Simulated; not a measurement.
# P3Se at 9 levels of theory: results, times and hardware

P3Se has 4 atoms, and is taken here as neutral and with spin multiplicity 2. A run at the CCSD(T)/def2-TZVP level (159 basis functions) needed 25 s, on 4 threads of an Arm Neoverse V2, building on an earlier run. Every run below took under a minute.

Neighbour distances: P–Se 2.35 Å, P–P 2.20 to 2.23 Å. Single points, run with an electronic-structure code. Settings: def2-TZVP (159 functions); unrestricted; no search from other starts; started from an earlier run. Each run used 4 threads of an Arm Neoverse V2.

| Method | Energy (hartree) | Correlation energy (hartree) | Dipole (D) | Wall time | Notes |
| --- | --- | --- | --- | --- | --- |
| PBE-D4 | −3424.86468 | – | 0.39 | 2.5 s | also forces |
| revPBE-D4 | −3425.31037 | – | – | 2.2 s |  |
| r²SCAN-D4 | −3425.58645 | – | – | 5.5 s |  |
| BHLYP-D4 | −3425.64620 | – | – | 4.4 s |  |
| PBE0-D4 | −3425.01086 | – | – | 3.5 s |  |
| ωB97X-V | −3425.26627 | – | – | 7.5 s |  |
| PBE-QIDH | −3424.41586 | – | – | 5.5 s | 24 frozen orbitals |
| RPA@PBE | −3423.11901 | −1.08516 | – | 3.2 s | 24 frozen orbitals |
| CCSD(T) | −3422.84538 | −0.74613 | – | 25 s | 24 frozen orbitals |

No ratio to PBE-D4 is drawn for the higher levels, since the runs differ in settings.

The CCSD(T) run was launched with `dft run in.yaml --threads 4 --pin off --events-out ev --progress --plain --max-ram 3916MiB`.

Each time is the wall time of a single run on a shared host, where other jobs can slow it. The times of the program are those of a development build of December 2026. The results hold for the settings shown, and need not be converged.
